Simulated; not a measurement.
ScZrOs2: results and run times by method

The system is a crystal of composition ScZrOs2. A relaxation of cell and atoms at the r²SCAN level (4 atoms, 12×12×12 k mesh) needed 82 s, on 1 thread of an Intel Xeon Platinum 8488C (Sapphire Rapids). Every run below took under five minutes.

Starting cell: 4 atoms, space group Fm-3m, edges of 4.581 Å, angles of 60°, 17.00 Å³ per atom. Relaxations of cell and atoms, computed with an electronic-structure code. Settings: a 12×12×12 k mesh; no spin polarisation.

Method  Basis        Relaxed volume (Å³/atom)  Gap (eV)  Wall time  Hardware
PBE     PAW, 420 eV  17.13                     none      18 s       1 thread, AMD EPYC 9R14 (Zen 4)
r²SCAN  PAW, 500 eV  16.93                     none      82 s       1 thread, Intel Xeon Platinum 8488C (Sapphire Rapids)

No ratio is drawn from the two times, since the runs differ in hardware and settings.

The r²SCAN run was launched with:
    dft run input.yaml --threads 1 --pin off --max-ram 2560MiB --backend cpu --events-out ev --progress --plain --runs-dir out

Each time is the wall time of a single run on a host shared with other jobs, which makes it rough. The times of the program are those of a development build of December 2026. Results belong to these settings; their convergence is not shown here.
